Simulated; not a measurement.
# C4H16O8Si2 at 10 levels of theory: results, times and hardware

C4H16O8Si2 has 30 atoms, and is taken here as neutral and with spin multiplicity 1. A run at the CCSD(T)/def2-SVP level (262 basis functions) took 18 s, on one NVIDIA H100 GPU and 4 threads of an AMD EPYC 7R13 (Zen 3). Every run below took under a minute.

Neighbour distances: Si–O 1.62 to 2.03 Å, C–O 1.40 Å, O–H 0.96 to 1.00 Å, C–H 1.10 to 1.11 Å. Single points, computed with an electronic-structure code. Hardware for each run: one NVIDIA H100 GPU and 4 threads of an AMD EPYC 7R13 (Zen 3).

| Method | Basis | Energy (hartree) | Dipole (D) | Wall time | Notes |
| --- | --- | --- | --- | --- | --- |
| LDA | def2-TZVPP | −1335.45986 | 1.92 | 5.0 s | also forces |
| PBE-D4 | def2-TZVPP | −1342.40793 | 1.99 | 5.8 s | also forces |
| B97M-V | def2-TZVPP | −1343.21787 | 2.10 | 9.7 s | also forces |
| r²SCAN-D4 | def2-TZVPP | −1343.11996 | 2.04 | 6.5 s | also forces |
| B3LYP-D4 | def2-TZVPP | −1343.63982 | 2.03 | 6.2 s | also forces |
| PBE0-D4 | def2-TZVPP | −1342.48565 | 2.05 | 5.5 s | also forces |
| ωB97M-V | def2-TZVPP | −1343.25896 | 2.07 | 9.1 s | also forces |
| PBE-QIDH | def2-TZVPP | −1342.20576 | – | 6.8 s |  |
| MP2 | def2-TZVPP | −1341.13027 | – | 5.9 s |  |
| CCSD(T) | def2-SVP (262 functions) | −1339.51619 | – | 18 s |  |

No ratio to PBE-D4/def2-TZVPP is drawn for the higher levels, because of different settings or a GPU on a shared host.

Each time is the wall time of a single run on a host shared with other jobs, which makes it rough. Other jobs may have used the GPU too. The times of the program are those of a development build of December 2026. Unless noted, its times include a search for a lower state from other starts. Results belong to these settings; their convergence is not shown here.
